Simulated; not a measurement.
# C3H2KNa: results and run times by method

C3H2KNa has 7 atoms, and is taken here as neutral and with spin multiplicity 1. A run at the r²SCAN-D4/def2-SVP level (91 basis functions) needed 2.2 s, on 1 thread of an Intel Xeon 6975P-C (Granite Rapids). Every run below took under ten seconds.

Neighbour distances: K–C 2.72 to 3.04 Å, Na–C 2.15 to 2.75 Å, C–C 1.24 to 1.42 Å, C–H 1.09 Å. Single points, computed with an electronic-structure code. Each run used 1 thread of an Intel Xeon 6975P-C (Granite Rapids).

| Method | Basis | Energy (hartree) | Wall time | Notes |
| --- | --- | --- | --- | --- |
| r²SCAN-D4 | def2-SVP (91 functions) | −877.27852 | 2.2 s | no search from other starts |
| HF | STO-3G (39 functions) | −866.12985 | 0.20 s |  |

No cost ratio is given, since the runs differ in settings.

The r²SCAN-D4/def2-SVP run was launched with `dft run input.yaml --threads 1 --pin off --max-ram 2610MiB --events-out events.jsonl --progress --plain --runs-dir runs`.

Times are wall-clock times, each measured once on a shared host, where other jobs can slow it. The program was a development build of December 2026, and later builds may differ in speed. Unless noted, its times include a search for a lower state from other starts. The results hold for the settings shown, and need not be converged.
